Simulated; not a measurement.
# Timings for C2HBrClF: LDA, CCSD(T) and more

C2HBrClF (SMILES FC=C(Cl)Br) has 6 atoms, and is taken here as neutral and with spin multiplicity 1. A run at the CCSD(T)/def2-TZVPP level (197 basis functions) needed 11 s, on 4 threads of an Intel Xeon 6975P-C (Granite Rapids).

Neighbour distances include: C–Br 1.87 Å, C–Cl 1.71 Å, C–F 1.32 Å, C–C 1.33 Å. Single points, computed with an electronic-structure code. Each run used 4 threads of an Intel Xeon 6975P-C (Granite Rapids).

| Method | Basis | Energy (hartree) | Correlation energy (hartree) | HOMO–LUMO gap (eV) | Dipole (D) | Wall time | Notes |
| --- | --- | --- | --- | --- | --- | --- | --- |
| LDA | def2-TZVPP (197 functions) | −3204.69044 | – | 4.59 | – | 0.50 s |  |
| revPBE-D4 | def2-TZVPP (197 functions) | −3210.72056 | – | 4.64 | – | 0.75 s |  |
| B97M-V | def2-TZVPP (197 functions) | −3210.44238 | – | 5.24 | – | 2.8 s |  |
| r²SCAN-D4 | def2-TZVPP (197 functions) | −3210.92967 | – | 5.05 | 1.05 | 1.9 s | also forces |
| CAM-B3LYP-D4 | def2-TZVPP (197 functions) | −3211.13732 | – | 9.33 | – | 1.6 s |  |
| HSE06-D4 | def2-TZVPP (197 functions) | −3210.41775 | – | 6.09 | – | 1.5 s |  |
| PBE0-D4 | def2-TZVPP (197 functions) | −3210.42915 | – | 6.88 | – | 1.3 s |  |
| PBE-QIDH | def2-TZVPP (197 functions) | −3210.00304 | – | – | – | 2.2 s | 17 frozen orbitals |
| MP2 | def2-QZVPP (360 functions) | −3209.18471 | −1.40781 | – | – | 9.5 s | 17 frozen orbitals |
| RPA@PBE | def2-TZVPP (197 functions) | −3209.21620 | −1.57264 | – | – | 1.8 s | 17 frozen orbitals |
| CCSD(T) | def2-TZVPP (197 functions) | −3208.80142 | −1.09425 | – | – | 11 s | 17 frozen orbitals |

On like hardware and at like settings, PBE-QIDH/def2-TZVPP took about 0.80 times as long as B97M-V/def2-TZVPP, RPA@PBE/def2-TZVPP about 0.65 times and CCSD(T)/def2-TZVPP about 4.0 times. A ratio under one can come from fewer iterations or a quieter host. No ratio to B97M-V/def2-TZVPP is drawn for MP2/def2-QZVPP, since the runs differ in settings.

The CCSD(T)/def2-TZVPP run was launched with `dft run in.yaml --threads 4 --pin off --events-out ev --progress --plain --max-ram 10444MiB`.

Times are wall-clock times, each measured once on a shared host, where other jobs can slow it. The program was a development build of December 2026, and later builds may differ in speed. Unless noted, its times include a search for a lower state from other starts. The results hold for the settings shown, and need not be converged.
